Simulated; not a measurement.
InF: results and run times by method

The system is a crystal of composition InF. A run at the r²SCAN level (8 atoms, 6×6×6 k mesh) finished in 62 s, on 1 thread of an Arm Neoverse V1. Every run below took under five minutes.

Cell: 8 atoms, space group Pbcm, edges of 6.191, 5.797 and 4.856 Å, angles of 90°, 21.79 Å³ per atom. Single points with forces and stress, computed with an electronic-structure code. Settings: a 6×6×6 k mesh; no spin polarisation. Each run used 1 thread of an Arm Neoverse V1.

Method  Basis        Gap (eV)  Pressure (GPa)  Largest force (eV/Å)  Wall time  Notes
PBE     PAW, 420 eV  1.44      0.0             0.004                 3.3 min    also bands on a path, DOS, Bader charges and populations
r²SCAN  PAW, 500 eV  1.62      −2.4            0.303                 62 s

No cost ratio is given, since the runs differ in settings.

The r²SCAN run was launched with:
    dft run input.yaml --threads 1 --pin off --max-ram 2560MiB --backend cpu --events-out ev --progress --plain --runs-dir out

Times are wall-clock times, each measured once on a host shared with other jobs, which makes it rough. The program was a development build of December 2026, and later builds may differ in speed. Gaps are read on the k mesh, which can miss the band edges. Results belong to these settings; their convergence is not shown here.
